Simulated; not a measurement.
# CH4GeO: results and run times by method

CH4GeO has 7 atoms, and is taken here with a charge of −1 and with spin multiplicity 2. A run at the LC-ωPBE/STO-3G level (32 basis functions) took 2.8 s, on 2 threads of an Intel Xeon Platinum 8259CL (Cascade Lake).

Neighbour distances: Ge–C 2.01 Å, C–O 1.20 Å, Ge–H 1.53 to 1.54 Å, C–H 1.12 Å. Single points, computed with an electronic-structure code. Settings: unrestricted. Each one ran with 2 threads of an Intel Xeon Platinum 8259CL (Cascade Lake).

| Method | Basis | Energy (hartree) | Wall time |
| --- | --- | --- | --- |
| revPBE | ANO-RCC-VTZP (159 functions) | −2214.46795 | 48 s |
| LC-ωPBE | STO-3G (32 functions) | −2166.64220 | 2.8 s |

No ratio is drawn from the two times, since the runs differ in settings.

The LC-ωPBE/STO-3G run was launched with `dft run in.yaml --threads 2 --pin off --events-out ev --progress --plain --max-ram 4352MiB`.

Times are wall-clock times, each measured once on a shared host, where other jobs can slow it. The program was a development build of December 2026, and later builds may differ in speed. Unless noted, its times include a search for a lower state from other starts. The results hold for the settings shown, and need not be converged.
